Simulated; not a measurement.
# What r²SCAN and CCSD(T) cost for CFGeSi

CFGeSi (SMILES F[Si][C]#[Ge]) has 4 atoms, and is taken here as neutral and with spin multiplicity 2. A run at the CCSD(T)/def2-SVP level (78 basis functions) needed 20 s, on 1 thread of an Arm Neoverse V2.

Neighbour distances: Ge–C 1.77 Å, Si–F 1.63 Å, Si–C 1.71 Å. Single points, run with an electronic-structure code. Settings: unrestricted. Each run used 1 thread of an Arm Neoverse V2.
- PBE0 (def2-TZVPD, 174 functions; also forces): 15 s; energy −2503.91805 hartree, dipole 1.83 D
- MP2 (def2-TZVPP, 152 functions; 16 frozen orbitals): 32 s; energy −2502.32131 hartree, correlation energy −0.71658 hartree
- CCSD(T) (def2-SVP, 78 functions; 16 frozen orbitals): 20 s; energy −2501.68278 hartree, correlation energy −0.62387 hartree

No ratio to PBE0/def2-TZVPD is drawn for MP2/def2-TZVPP or CCSD(T)/def2-SVP, since the runs differ in settings.

Another geometry was used too. Neighbour distances: Ge–C 1.79 Å, Si–F 1.64 Å, Si–C 1.76 Å. Single point, run with an electronic-structure code. Settings: def2-SVP (78 functions); unrestricted; no search from other starts. r²SCAN-D4 took 3.9 s on 1 thread of an Arm Neoverse V2. Result: energy −2503.81388 hartree.

The CCSD(T)/def2-SVP run was launched with `dft run input.yaml --threads 1 --pin off --max-ram 2610MiB --events-out events.jsonl --progress --plain --runs-dir runs`.

Each time is the wall time of a single run on a shared host, where other jobs can slow it. The program was a development build of December 2026, and later builds may differ in speed. Unless noted, its times include a search for a lower state from other starts. The results hold for the settings shown, and need not be converged.
